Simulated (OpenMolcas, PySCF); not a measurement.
# How long does CCSD(T) take for AlH3F?

AlH3F (SMILES [F][AlH3-]) has 5 atoms, and is taken here with a charge of −1 and with spin multiplicity 3, which need not be its ground state. A run at the CCSD(T)/STO-6G level (17 basis functions) needed 1.2 s in PySCF, on 1 thread of an Arm Neoverse V1.

Neighbour distances: Al–F 1.70 Å, Al–H 1.61 Å. Single points, computed with PySCF 2.14.0. Settings: STO-6G (17 functions); unrestricted. Each one ran with 1 thread of an Arm Neoverse V1.

| Method | Energy (hartree) | Correlation energy (hartree) | Wall time | Notes |
| --- | --- | --- | --- | --- |
| r²SCAN | −342.06141 | – | 17 s |  |
| B3LYP | −342.11499 | – | 11 s |  |
| M06-2X | −342.01387 | – | 14 s |  |
| PBE0 | −341.89127 | – | 7.2 s |  |
| MP2 | −341.14996 | −0.04644 | 1.1 s | 6 frozen orbitals |
| CCSD(T) | −341.19657 | −0.09304 | 1.2 s | 6 frozen orbitals |

At the same numerical settings on the same kind of machine, PBE0 took about 0.44 times as long as r²SCAN. A ratio under one can come from fewer iterations or a quieter host. No ratio to r²SCAN is drawn for MP2 or CCSD(T), because of a very short run. The highest filled level lies above zero in at least one run, where the extra charge is then held only by the finite basis. MP2 gives 50 % of the correlation energy of CCSD(T). The T1 diagnostic reaches 0.049, so coupled cluster is less dependable here than usual.

The geometry is the same as above. Single points, computed with OpenMolcas 26.06. Settings: STO-3G (17 functions); unrestricted. Hardware for each run: 1 thread of an Arm Neoverse V2.

| Method | Energy (hartree) |
| --- | --- |
| PBE | −338.93745 |
| r²SCAN | −339.13159 |
| B3LYP | −339.18955 |

The highest filled level lies above zero in at least one run, where the extra charge is then held only by the finite basis.

The CCSD(T)/STO-6G run was launched with `OMP_NUM_THREADS=1 python run.py`.

Times are wall-clock times, each measured once on a host shared with other jobs, which makes it rough. The results hold for the settings shown, and need not be converged.
